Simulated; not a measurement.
# Timings for Ca27O26Br: PBE and r²SCAN

The system is a supercell of composition Ca27O26Br. A run at the r²SCAN level (54 atoms, 2×2×2 k mesh) took 3.0 min, on 4 threads of an Arm Neoverse V1.

Starting cell: 54 atoms, edges of 10.210 Å, angles of 60°, 13.94 Å³ per atom. Relaxation of the atoms, run with an electronic-structure code. Further output: populations and field gradients. Settings: plane waves to 420 eV with PAW; a 2×2×2 k mesh; spin-polarised. PBE took 3.5 min on 4 threads of an Arm Neoverse V1. Result: no gap.

Cell: 54 atoms, edges of 10.210 Å, angles of 60°, 13.94 Å³ per atom. Its atoms' positions may differ from those above. Single point with forces, stress, populations, fields on a grid and field gradients, computed with an electronic-structure code. Settings: plane waves to 500 eV with PAW; a 2×2×2 k mesh; spin-polarised. r²SCAN took 3.0 min on 4 threads of an Arm Neoverse V1. Result: no gap, pressure 1.7 GPa, largest force 0.017 eV/Å.

The r²SCAN run was launched with `dft run input.yaml --threads 4 --pin off --max-ram 10240MiB --backend cpu --events-out ev --progress --plain --runs-dir out`.

Times are wall-clock times, each measured once on a shared host, where other jobs can slow it. The times of the program are those of a development build of December 2026. With spin, its times can include a search for a lower state. Some runs may not have reached the lowest state. Results belong to these settings; their convergence is not shown here.
